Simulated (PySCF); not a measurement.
Timings for C5H9FO: OLYP and PBE0

C5H9FO (SMILES CC1COC(F)C1) has 16 atoms, and is taken here as neutral and with spin multiplicity 1. A run at the PBE0/def2-TZVP level (271 basis functions) took 64 s in PySCF, on 1 thread of an Intel Xeon at 2.5 GHz. Every run below took under five minutes.

Neighbour distances: C–F 1.38 Å, C–O 1.37 to 1.42 Å, C–C 1.52 to 1.54 Å, C–H 1.10 Å. Single points, computed with PySCF 2.14.0 (with in-house routines). Settings: density fitting. Each run used 1 thread of an Intel Xeon at 2.5 GHz.

Method  Basis                      Energy (hartree)  HOMO–LUMO gap (eV)  Dipole (D)  Wall time  Notes
OLYP    cc-pVDZ (143 functions)    −370.90307        7.19                2.73        20 s       continuum solvent, dimethylsulfoxide
PBE0    def2-TZVP (271 functions)  −370.75690        9.34                3.01        64 s       continuum solvent, chloroform

No ratio is drawn from the two times, since the runs differ in settings.

Each time is the wall time of a single run on a host shared with other jobs, which makes it rough. The results hold for the settings shown, and need not be converged.
